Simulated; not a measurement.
# How long does CCSD(T) take for C2HMgO?

C2HMgO (SMILES O=C=[C][MgH]) has 5 atoms, and is taken here as neutral and with spin multiplicity 2. A run at the CCSD(T)/def2-TZVPP level (139 basis functions) took 24 s, on 2 threads of an Intel Xeon 6975P-C (Granite Rapids). Every run below took under five minutes.

Neighbour distances: Mg–C 2.01 Å, C–O 1.17 Å, C–C 1.29 Å, Mg–H 1.69 Å. Single points, run with an electronic-structure code. Settings: def2-TZVPP (139 functions); unrestricted. Hardware for each run: 2 threads of an Intel Xeon 6975P-C (Granite Rapids).

| Method | Energy (hartree) | Correlation energy (hartree) | Wall time | Notes |
| --- | --- | --- | --- | --- |
| PBE-D4 | −351.78547 | – | 12 s |  |
| r²SCAN-D4 | −351.97647 | – | 68 s |  |
| B3LYP-D4 | −352.11057 | – | 15 s |  |
| PBE0-D4 | −351.80023 | – | 9.5 s |  |
| ωB97M-V | −352.02191 | – | 39 s |  |
| CCSD(T) | −351.51848 | −0.74242 | 24 s | 4 frozen orbitals |

No ratio to PBE-D4 is drawn for the higher levels, because of different settings or searches for a lower state.

The CCSD(T) run was launched with `dft run in.yaml --threads 2 --pin off --events-out ev --progress --plain --max-ram 4352MiB`.

Each time is the wall time of a single run on a host shared with other jobs, which makes it rough. The times of the program are those of a development build of December 2026. Unless noted, its times include a search for a lower state from other starts. The results hold for the settings shown, and need not be converged.
